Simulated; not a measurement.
# Timings for SnNH7: PBE and B3LYP

SnNH7 has 9 atoms, and is taken here as neutral and with spin multiplicity 1. A geometry optimisation at the B3LYP/def2-SVP level (75 basis functions) took 20 s, on 1 thread of an Arm Neoverse V2. Every run below took under a minute.

Neighbour distances at the start: Sn–H 1.72 to 1.73 Å, N–H 1.02 to 1.04 Å. No bond of normal length joins SnH4 and NH3, which come within 1.87 Å. Geometry optimisation, computed with an electronic-structure code. Settings: def2-SVP (75 functions); core potential. B3LYP took 20 s on 1 thread of an Arm Neoverse V2. Result: energy −273.24670 hartree, dipole 1.35 D.

Neighbour distances at the start: Sn–H 1.73 to 1.74 Å, N–H 1.03 to 1.04 Å. No bond of normal length joins SnH4 and NH3, which come within 1.87 Å. Geometry optimisation, computed with an electronic-structure code. Settings: def2-SVP (75 functions); core potential. PBE-D4 took 6.7 s on 2 threads of an AMD EPYC 7R32 (Zen 2). Result: energy −273.07776 hartree, dipole 1.22 D.

The B3LYP run was launched with `dft run input.yaml --threads 1 --pin off --max-ram 2048MiB --backend cpu --events-out ev --progress --plain --runs-dir out`.

Times are wall-clock times, each measured once on a host shared with other jobs, which makes it rough. The program was a development build of December 2026, and later builds may differ in speed. Unless noted, its times include a search for a lower state from other starts. Results belong to these settings; their convergence is not shown here.
